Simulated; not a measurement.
The cost of calculations on Ag3H3

Ag3H3 has 6 atoms, and is taken here as neutral and with spin multiplicity 1. A run at the CCSD(T)/def2-TZVP level (138 basis functions) needed 87 s, on 4 threads of an Arm Neoverse V1, building on an earlier run.

Neighbour distances: Ag–Ag 2.69 to 2.86 Å, Ag–H 1.63 to 1.88 Å. Single points, run with an electronic-structure code. Settings: def2-TZVP (138 functions); no search from other starts; core potential; started from an earlier run. Each run used 4 threads of an Arm Neoverse V1.

Method      Energy (hartree)  Correlation energy (hartree)  HOMO–LUMO gap (eV)  Dipole (D)  Wall time  Notes
LDA         −441.98599        –                             2.44                –           0.80 s
PBE-D4      −442.80372        –                             2.36                4.56        1.8 s      also forces
r²SCAN-D4   −442.91224        –                             2.51                –           3.5 s
PBE0-D4     −442.73073        –                             3.52                –           2.0 s
r²SCANh-D4  −442.85597        –                             2.96                –           3.5 s
CCSD(T)     −441.49413        −1.50882                      –                   –           87 s       no frozen orbitals

No ratio to PBE-D4 is drawn for the higher levels, since the runs differ in settings.

The CCSD(T) run was launched with:
    dft run in.yaml --threads 4 --pin off --events-out ev --progress --plain --max-ram 3916MiB

Each time is the wall time of a single run on a host shared with other jobs, which makes it rough. The program was a development build of December 2026, and later builds may differ in speed. Results belong to these settings; their convergence is not shown here.
